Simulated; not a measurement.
# What PBE and CCSD(T) cost for AlH3TeS

AlH3TeS has 6 atoms, and is taken here as neutral and with spin multiplicity 1. A run at the CCSD(T)/def2-TZVPP level (176 basis functions) took 61 s, on 2 threads of an Arm Neoverse V1. Every run below took under five minutes.

Neighbour distances include: Te–S 2.41 Å, Al–S 2.62 Å, Te–H 1.66 Å, S–H 1.34 Å. Single points, run with an electronic-structure code. Settings: def2-TZVPP (176 functions); core potential. Hardware for each run: 2 threads of an Arm Neoverse V1.

| Method | Energy (hartree) | Correlation energy (hartree) | HOMO–LUMO gap (eV) | Wall time | Notes |
| --- | --- | --- | --- | --- | --- |
| PBE-D4 | −910.12020 | – | – | 2.3 s |  |
| r²SCAN-D4 | −910.47389 | – | – | 5.0 s |  |
| B3LYP-D4 | −910.57348 | – | – | 2.9 s |  |
| PBE0-D4 | −910.18857 | – | 3.07 | 3.2 s |  |
| ωB97M-V | −910.35262 | – | – | 12 s |  |
| CCSD(T) | −908.93267 | −0.76190 | – | 61 s | 14 frozen orbitals |

With matching settings and hardware, r²SCAN-D4 took about 2.2 times as long as PBE-D4, ωB97M-V about 5.2 times and CCSD(T) about 26 times.

The CCSD(T) run was launched with `dft run in.yaml --threads 2 --pin off --events-out ev --progress --plain --max-ram 4352MiB`.

Times are wall-clock times, each measured once on a shared host, where other jobs can slow it. The program was a development build of December 2026, and later builds may differ in speed. Unless noted, its times include a search for a lower state from other starts. Results belong to these settings; their convergence is not shown here.
